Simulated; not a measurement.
# Timings for CH3OSb: HF and r²SCAN

CH3OSb has 6 atoms, and is taken here as neutral and with spin multiplicity 1. A run at the r²SCAN-D4/def2-SVP level (69 basis functions) finished in 1.0 s, on 2 threads of an Intel Xeon at 2.7 GHz.

Neighbour distances: C–Sb 2.13 Å, C–O 1.20 Å, C–H 1.10 Å. No bond of normal length joins CHOSb, H and H, which come within 0.80 Å. Single points, computed with an electronic-structure code. Each one ran with 2 threads of an Intel Xeon at 2.7 GHz.

| Method | Basis | Energy (hartree) | Wall time | Notes |
| --- | --- | --- | --- | --- |
| r²SCAN-D4 | def2-SVP (69 functions) | −355.19260 | 1.0 s | no search from other starts; core potential |
| HF | STO-3G (40 functions) | −6364.18843 | 0.97 s |  |

No ratio is drawn from the two times, since the runs differ in settings.

The r²SCAN-D4/def2-SVP run was launched with `dft run input.yaml --threads 2 --pin off --max-ram 4350MiB --events-out events.jsonl --progress --plain --runs-dir runs`.

Each time is the wall time of a single run on a host shared with other jobs, which makes it rough. The program was a development build of December 2026, and later builds may differ in speed. Unless noted, its times include a search for a lower state from other starts. Results belong to these settings; their convergence is not shown here.
